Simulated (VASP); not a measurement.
# B18SnN17 at 2 levels of theory: results, times and hardware

The system is a supercell of composition B18SnN17 with a charge of −1 per cell. A run at the r²SCAN level (36 atoms, 3×3×3 k mesh) finished in 17 min in VASP, with 1 MPI rank on an Intel Xeon.

Cell: 36 atoms, edges of 7.495, 7.495 and 6.636 Å, angles of 90°, 90° and 120°, 8.97 Å³ per atom. Single points with forces and stress, computed with VASP 6.6.1. Settings: a 3×3×3 k mesh; no spin polarisation.

| Method | Basis | Largest force (eV/Å) | Wall time | Hardware | Notes |
| --- | --- | --- | --- | --- | --- |
| PBE | PAW (B, N, Sn_d), 520 eV | 0.157 | 5.4 min | 1 MPI rank, AMD EPYC 7R13 (Zen 3) |  |
| r²SCAN | PAW (B, N, Sn_d), 580 eV | 0.436 | 17 min | 1 MPI rank, Intel Xeon | also field gradients |

No ratio is drawn from the two times, since the runs differ in hardware and settings. The time of r²SCAN includes a first step with PBE, which took 6.0 min. A busy host probably lengthened the run of PBE.

Each step of the r²SCAN run was launched with `mpirun -np 1 vasp_std > vasp.out`.

Times are wall-clock times, each measured once on a shared host, where other jobs can slow it. Results belong to these settings; their convergence is not shown here.
